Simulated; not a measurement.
# The cost of calculations on HgClF

The system is a slab of composition HgClF. A run at the r²SCAN level (3 atoms, 12×12×1 k mesh) finished in 19 s, on 2 threads of an Arm Neoverse V2. Every run below took under a minute.

Cell: 3 atoms, edges of 3.566, 3.566 and 29.037 Å, angles of 90°, 90° and 120°. Single points with forces, stress and bands on a path, run with an electronic-structure code. Settings: a 12×12×1 k mesh; no spin polarisation. Each one ran with 2 threads of an Arm Neoverse V2.
- PBE (plane waves to 420 eV with PAW): 7.9 s; gap 1.39 eV, largest force 0.288 eV/Å
- r²SCAN (plane waves to 500 eV with PAW): 19 s; gap 1.71 eV, largest force 0.003 eV/Å

No ratio is drawn from the two times, since the runs differ in settings.

The r²SCAN run was launched with `dft run input.yaml --threads 2 --pin off --max-ram 2764MiB --backend cpu --events-out ev --progress --plain --runs-dir out`.

Times are wall-clock times, each measured once on a shared host, where other jobs can slow it. The program was a development build of December 2026, and later builds may differ in speed. Gaps lie between the cell's highest filled and lowest empty level on the k mesh. Results belong to these settings; their convergence is not shown here.
